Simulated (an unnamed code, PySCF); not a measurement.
# Timings for C4H4N2OS: r²SCAN, CCSD(T) and more

C4H4N2OS (SMILES CC(=O)c1cnsn1) has 12 atoms, and is taken here as neutral and with spin multiplicity 1. A run at the CCSD(T)/def2-SVP level (136 basis functions) needed 29 s in the unnamed code, on 4 threads of an Arm Neoverse V1.

Neighbour distances include: N–S 1.66 to 1.67 Å, C–O 1.22 Å, C–N 1.33 to 1.34 Å, C–C 1.44 to 1.51 Å. Single points, run with the unnamed code. Each one ran with 4 threads of an Arm Neoverse V1.

| Method | Basis | Energy (hartree) | Correlation energy (hartree) | Wall time | Notes |
| --- | --- | --- | --- | --- | --- |
| MP2 | def2-TZVPP (315 functions) | −736.64441 | −1.44265 | 9.6 s | 12 frozen orbitals |
| CCSD(T) | def2-SVP (136 functions) | −735.91341 | −1.25220 | 29 s | 12 frozen orbitals |

No cost ratio is given, since the runs differ in settings.

Another geometry was used too. Neighbour distances include: N–S 1.61 to 1.62 Å, C–O 1.21 Å, C–N 1.31 to 1.32 Å, C–C 1.42 to 1.50 Å. TDDFT calculation with polarisability and fields on a grid, computed with PySCF 2.14.0 (with in-house routines). Settings: def2-SVPD (202 functions); density fitting; PBE0 (6 singlets and 2 triplets). Result: lowest singlet excitation 3.66 eV, HOMO–LUMO gap 5.42 eV.

Neighbour distances include: N–S 1.61 to 1.62 Å, C–O 1.21 Å, C–N 1.31 to 1.32 Å, C–C 1.42 to 1.50 Å. Single point, run with the unnamed code. Settings: def2-SVP (136 functions); no search from other starts. r²SCAN-D4 took 1.9 s on 4 threads of an Arm Neoverse V1. Result: energy −737.14482 hartree.

The CCSD(T)/def2-SVP run was launched with `dft run input.yaml --threads 4 --pin off --max-ram 7830MiB --events-out events.jsonl --progress --plain --runs-dir runs`.

Each time is the wall time of a single run on a host shared with other jobs, which makes it rough. The times of the unnamed code are those of a development build of December 2026. Unless noted, its times include a search for a lower state from other starts. The results hold for the settings shown, and need not be converged.
